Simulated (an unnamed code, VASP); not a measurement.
# Cu2Al at 2 levels of theory: results, times and hardware

The system is a crystal of composition Cu2Al. A relaxation of cell and atoms at the r²SCAN level (3 atoms, 6×6×6 k mesh) finished in 2.5 min in VASP, with 1 MPI rank on an Intel Xeon 6975P-C (Granite Rapids).

Starting cell: 3 atoms, space group Fm-3m, edges of 3.830 Å, angles of 60°, 13.25 Å³ per atom. Relaxation of cell and atoms, run with VASP 6.6.1. Settings: plane waves to 600 eV with PAW (Al, Cu); a 6×6×6 k mesh; no spin polarisation. r²SCAN took 2.5 min with 1 MPI rank on an Intel Xeon 6975P-C (Granite Rapids). Result: relaxed volume 14.91 Å³/atom, no gap.

The time of r²SCAN includes a first step with PBE, which took 9.2 s.

Starting cell: 3 atoms, space group Fm-3m, edges of 3.657 Å, angles of 60°, 11.53 Å³ per atom. Relaxation of cell and atoms, computed with the unnamed code. Settings: plane waves to 420 eV with PAW; a 6×6×6 k mesh; no spin polarisation. PBE result: relaxed volume 15.35 Å³/atom, no gap.

Each step of the r²SCAN run was launched with `mpirun -np 1 vasp_std > vasp.out`.

Times are wall-clock times, each measured once on a host shared with other jobs, which makes it rough. The unnamed code was a development build of December 2026. The results hold for the settings shown, and need not be converged.
